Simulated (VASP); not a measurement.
# How long does r²SCAN take for CsLaO3?

The system is a crystal of composition CsLaO3. A relaxation of cell and atoms at the r²SCAN-D4 level (5 atoms, 6×6×6 k mesh) took 13 min in VASP, with 1 MPI rank on an Intel Xeon Platinum 8175M (Skylake).

Starting cell: 5 atoms, space group Pm-3m, edges of 4.765 Å, angles of 90°, 21.64 Å³ per atom. Relaxations of cell and atoms, computed with VASP 6.6.1. Settings: no spin polarisation.

| Method | Basis | k mesh | Relaxed volume (Å³/atom) | Gap (eV) | Wall time | Hardware |
| --- | --- | --- | --- | --- | --- | --- |
| PBE | PAW (Cs_sv, La, O), 900 eV | 5×5×5 | 20.49 | none | 3.3 min | 1 MPI rank, AMD EPYC 7R43 (Zen 3) |
| SCAN | PAW (Cs_sv, La, O), 600 eV | 6×6×6 | 19.68 | none | 14 min | 1 MPI rank, Intel Xeon Platinum 8175M (Skylake) |
| r²SCAN-D4 | PAW (Cs_sv, La, O), 600 eV | 6×6×6 | 19.53 | none | 13 min | 1 MPI rank, Intel Xeon Platinum 8175M (Skylake) |

No ratio to PBE is drawn for SCAN or r²SCAN-D4, since the runs differ in hardware and settings.

The r²SCAN-D4 run was launched with `mpirun -np 1 vasp_std > vasp.out`.

Times are wall-clock times, each measured once on a shared host, where other jobs can slow it. The results hold for the settings shown, and need not be converged.
